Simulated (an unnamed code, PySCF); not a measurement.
# How long does PBE0 take for C5H9?

C5H9 (SMILES C[CH+]C1CC1) has 14 atoms, and is taken here with a charge of +1 and with spin multiplicity 1. A TDDFT calculation at the PBE0/def2-SVPD level (172 basis functions) finished in 14 s in PySCF, on 1 thread of an Arm Neoverse V2.

Neighbour distances: C–C 1.38 to 1.58 Å, C–H 1.08 to 1.10 Å. Single points, computed with the unnamed code. Hardware for each run: 2 threads of an Arm Neoverse V2.

| Method | Basis | Energy (hartree) | Notes |
| --- | --- | --- | --- |
| r²SCAN-D4 | def2-SVP (115 functions) | −195.35519 | no search from other starts |
| HF | STO-3G (34 functions) | −191.99501 |  |

Another geometry was used too. Neighbour distances: C–C 1.38 to 1.59 Å, C–H 1.09 to 1.11 Å. TDDFT calculation with polarisability, run with PySCF 2.14.0 (with in-house routines). Settings: def2-SVPD (172 functions); density fitting. PBE0 (6 singlets) took 14 s on 1 thread of an Arm Neoverse V2. Result: lowest singlet excitation 5.54 eV, HOMO–LUMO gap 6.46 eV.

The r²SCAN-D4/def2-SVP run was launched with `dft run input.yaml --threads 2 --pin off --max-ram 4350MiB --events-out events.jsonl --progress --plain --runs-dir runs`.

Times are wall-clock times, each measured once on a shared host, where other jobs can slow it. The unnamed code was a development build of December 2026. The results hold for the settings shown, and need not be converged.
